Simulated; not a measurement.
# What PBE and r²SCAN cost for ZrTiO4

The system is a crystal of composition ZrTiO4. A run at the r²SCAN level (12 atoms, 6×6×4 k mesh) finished in 59 s, on 4 threads of an Intel Xeon 6975P-C (Granite Rapids). Every run below took under five minutes.

Cell: 12 atoms, space group Cc, edges of 5.816, 5.816 and 7.908 Å, angles of 110.2°, 110.2° and 39.7°, 13.23 Å³ per atom. Single points with forces and stress, run with an electronic-structure code. Settings: a 6×6×4 k mesh; no spin polarisation. Each run used 4 threads of an Intel Xeon 6975P-C (Granite Rapids).
- PBE (plane waves to 420 eV with PAW): 7.7 s; gap 2.71 eV, pressure 0.0 GPa, largest force 0.008 eV/Å
- r²SCAN (plane waves to 500 eV with PAW; also bands on a path, DOS, populations and fields on a grid): 59 s; gap 3.08 eV, pressure −3.6 GPa, largest force 0.118 eV/Å

No cost ratio is given, since the runs differ in settings.

The r²SCAN run was launched with `dft run input.yaml --threads 4 --pin off --max-ram 8192MiB --backend cpu --events-out ev --progress --plain --runs-dir out`.

Each time is the wall time of a single run on a host shared with other jobs, which makes it rough. The times of the program are those of a development build of December 2026. Gaps are read on the k mesh, which can miss the band edges. The results hold for the settings shown, and need not be converged.
